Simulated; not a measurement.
# What LDA and r²SCAN cost for Ta15N16

The system is a supercell of composition Ta15N16. A run at the r²SCAN level (31 atoms, 3×3×3 k mesh) finished in 4.9 s, on one NVIDIA H100 GPU and 2 threads of an AMD EPYC 7R13 (Zen 3). Every run below took under ten seconds.

Cell: 31 atoms, edges of 7.650 Å, angles of 109.5°, 11.12 Å³ per atom. Single points with forces, computed with an electronic-structure code. Settings: a 3×3×3 k mesh; no spin polarisation. Each run used one NVIDIA H100 GPU and 2 threads of an AMD EPYC 7R13 (Zen 3).
- LDA (plane waves to 420 eV with PAW): 4.8 s; no gap, largest force 0.413 eV/Å
- PBEsol (plane waves to 420 eV with PAW): 3.9 s; no gap, largest force 0.196 eV/Å
- r²SCAN (plane waves to 500 eV with PAW): 4.9 s; no gap, largest force 0.423 eV/Å

No ratio to LDA is drawn for r²SCAN, since the runs differ in settings.

Each time is the wall time of a single run on a host shared with other jobs, which makes it rough. Other jobs may have used the GPU too. The program was a development build of December 2026, and later builds may differ in speed. The results hold for the settings shown, and need not be converged.
